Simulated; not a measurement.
# C6H4N2O at 4 levels of theory: results, times and hardware

C6H4N2O (SMILES N#Cc1c[nH]cc1C=O) has 13 atoms, and is taken here as neutral and with spin multiplicity 1. A run at the CCSD(T)/def2-SVP level (146 basis functions) finished in 2.6 min, on 2 threads of an Intel Xeon at 2.5 GHz (Skylake/Cascade Lake).

Neighbour distances include: C–O 1.21 Å, C–N 1.16 to 1.36 Å, C–C 1.38 to 1.47 Å, N–H 1.01 Å. Single points, run with an electronic-structure code. Each run used 2 threads of an Intel Xeon at 2.5 GHz (Skylake/Cascade Lake).

| Method | Basis | Energy (hartree) | Correlation energy (hartree) | HOMO–LUMO gap (eV) | Dipole (D) | Wall time | Notes |
| --- | --- | --- | --- | --- | --- | --- | --- |
| PBE0 | def2-SVPD (215 functions) | −414.98981 | – | 5.70 | 6.83 | 29 s | also forces |
| MP2 | def2-TZVPP (335 functions) | −414.97244 | −1.54092 | – | – | 77 s | 9 frozen orbitals |
| CCSD(T) | def2-SVP (146 functions) | −414.30799 | −1.34608 | – | – | 2.6 min | 9 frozen orbitals |

No ratio to PBE0/def2-SVPD is drawn for MP2/def2-TZVPP or CCSD(T)/def2-SVP, since the runs differ in settings.

Another geometry was used too. Neighbour distances include: C–O 1.21 Å, C–N 1.15 to 1.36 Å, C–C 1.38 to 1.45 Å, N–H 1.01 Å. Single point, computed with an electronic-structure code. Settings: def2-SVP (146 functions); no search from other starts. r²SCAN-D4 took 9.0 s on 2 threads of an Intel Xeon at 2.5 GHz (Skylake/Cascade Lake). Result: energy −415.20885 hartree, HOMO–LUMO gap 3.70 eV.

The CCSD(T)/def2-SVP run was launched with `dft run input.yaml --threads 2 --pin off --max-ram 5220MiB --events-out events.jsonl --progress --plain --runs-dir runs`.

Times are wall-clock times, each measured once on a host shared with other jobs, which makes it rough. The program was a development build of December 2026, and later builds may differ in speed. Unless noted, its times include a search for a lower state from other starts. Results belong to these settings; their convergence is not shown here.
